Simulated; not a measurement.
# How long does PBE0 take for CH6NOSb?

CH6NOSb has 10 atoms, and is taken here with a charge of −1 and with spin multiplicity 2. A run at the PBE0/def2-TZVPD level (224 basis functions) needed 6.3 s, on 2 threads of an Intel Xeon 6975P-C (Granite Rapids). Every run below took under a minute.

Neighbour distances include: Sb–O 1.97 Å, Sb–N 2.01 Å, C–Sb 2.14 Å, O–H 0.96 Å. Single point with forces, run with an electronic-structure code. Settings: def2-TZVP (179 functions); unrestricted; core potential. B97 took 20 s on 4 threads of an Arm Neoverse V1. Result: energy −411.96347 hartree.

Another geometry was used too. Neighbour distances include: Sb–O 2.02 Å, Sb–N 2.06 Å, C–Sb 2.17 Å, O–H 0.97 Å. Single point, computed with an electronic-structure code. Settings: def2-TZVPD (224 functions); unrestricted; no search from other starts; core potential. PBE0 took 6.3 s on 2 threads of an Intel Xeon 6975P-C (Granite Rapids). Result: energy −411.83353 hartree.

The PBE0/def2-TZVPD run was launched with `dft run input.yaml --threads 2 --pin off --max-ram 4350MiB --events-out events.jsonl --progress --plain --runs-dir runs`.

Times are wall-clock times, each measured once on a host shared with other jobs, which makes it rough. The times of the program are those of a development build of December 2026. Unless noted, its times include a search for a lower state from other starts. Results belong to these settings; their convergence is not shown here.
